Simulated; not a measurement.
# The cost of calculations on MgHF

MgHF has 3 atoms, and is taken here as neutral and with spin multiplicity 1. A run at the PBE0-D4/aug-cc-pVTZ level (119 basis functions) took 2.2 s, on 1 thread of an Arm Neoverse V2. Every run below took under ten seconds.

No bond of normal length joins Mg, H and F, which come within 1.29 Å. Single point with forces, run with an electronic-structure code. Settings: aug-cc-pVTZ (119 functions). PBE0-D4 took 2.2 s on 1 thread of an Arm Neoverse V2. Result: energy −300.29950 hartree, dipole 3.88 D.

Another geometry was used too. No bond of normal length joins Mg, H and F, which come within 1.31 Å. Single point with forces, computed with an electronic-structure code. Settings: aug-cc-pVTZ (119 functions). r²SCAN-D4 took 2.2 s on 1 thread of an Intel Xeon Platinum 8488C (Sapphire Rapids). Result: energy −300.41976 hartree, dipole 3.72 D.

The PBE0-D4 run was launched with `dft run input.yaml --threads 1 --pin off --max-ram 2560MiB --backend cpu --events-out ev --progress --plain --runs-dir out`.

Times are wall-clock times, each measured once on a shared host, where other jobs can slow it. The program was a development build of December 2026, and later builds may differ in speed. Unless noted, its times include a search for a lower state from other starts. Results belong to these settings; their convergence is not shown here.
